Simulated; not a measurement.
# How long does r²SCAN take for CHBFOZn?

CHBFOZn has 6 atoms, and is taken here as neutral and with spin multiplicity 2. A run at the r²SCAN-D4/def2-SVP level (92 basis functions) needed 1.5 s, on 2 threads of an Intel Xeon 6975P-C (Granite Rapids). Every run below took under ten seconds.

Neighbour distances include: Zn–O 2.15 Å, C–O 1.51 Å, B–F 1.31 Å, B–O 1.42 Å. Single points, run with an electronic-structure code. Settings: unrestricted. Each run used 2 threads of an Intel Xeon 6975P-C (Granite Rapids).

| Method | Basis | Energy (hartree) | Wall time | Notes |
| --- | --- | --- | --- | --- |
| r²SCAN-D4 | def2-SVP (92 functions) | −2017.40391 | 1.5 s | no search from other starts |
| HF | STO-3G (39 functions) | −1991.65480 | 5.7 s |  |

No ratio is drawn from the two times, since the runs differ in settings. ⟨S²⟩ of the unrestricted determinant reaches 2.79, against 0.75 for a pure spin state.

The r²SCAN-D4/def2-SVP run was launched with `dft run input.yaml --threads 2 --pin off --max-ram 4350MiB --events-out events.jsonl --progress --plain --runs-dir runs`.

Each time is the wall time of a single run on a shared host, where other jobs can slow it. The times of the program are those of a development build of December 2026. Unless noted, its times include a search for a lower state from other starts. Results belong to these settings; their convergence is not shown here.
